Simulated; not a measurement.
# Timings for CH3BMg: r²SCAN, CCSD(T) and more

CH3BMg has 6 atoms, and is taken here as neutral and with spin multiplicity 1. A run at the CCSD(T)/def2-TZVPP level (136 basis functions) finished in 5.7 s, on 2 threads of an Arm Neoverse V1. Every run below took under ten seconds.

Neighbour distances include: Mg–C 2.10 Å, Mg–B 2.55 Å, B–C 1.33 Å, Mg–H 1.69 Å. Single points, computed with an electronic-structure code. Each run used 2 threads of an Arm Neoverse V1.
- PBE0 (def2-TZVPD, 136 functions; also forces): 1.9 s; energy −264.59206 hartree, HOMO–LUMO gap 5.68 eV, dipole 0.33 D
- CCSD(T) (def2-TZVPP, 136 functions; 3 frozen orbitals): 5.7 s; energy −264.37210 hartree, correlation energy −0.51436 hartree

No cost ratio is given, since the runs differ in settings.

Another geometry was used too. Neighbour distances include: Mg–C 2.13 Å, Mg–B 2.27 Å, B–C 1.35 Å, Mg–H 1.63 Å. Single point, run with an electronic-structure code. Settings: def2-SVP (61 functions); no search from other starts. r²SCAN-D4 took 0.87 s on 2 threads of an Arm Neoverse V1. Result: energy −264.56451 hartree.

The CCSD(T)/def2-TZVPP run was launched with `dft run input.yaml --threads 2 --pin off --max-ram 4350MiB --events-out events.jsonl --progress --plain --runs-dir runs`.

Each time is the wall time of a single run on a host shared with other jobs, which makes it rough. The program was a development build of December 2026, and later builds may differ in speed. Unless noted, its times include a search for a lower state from other starts. The results hold for the settings shown, and need not be converged.
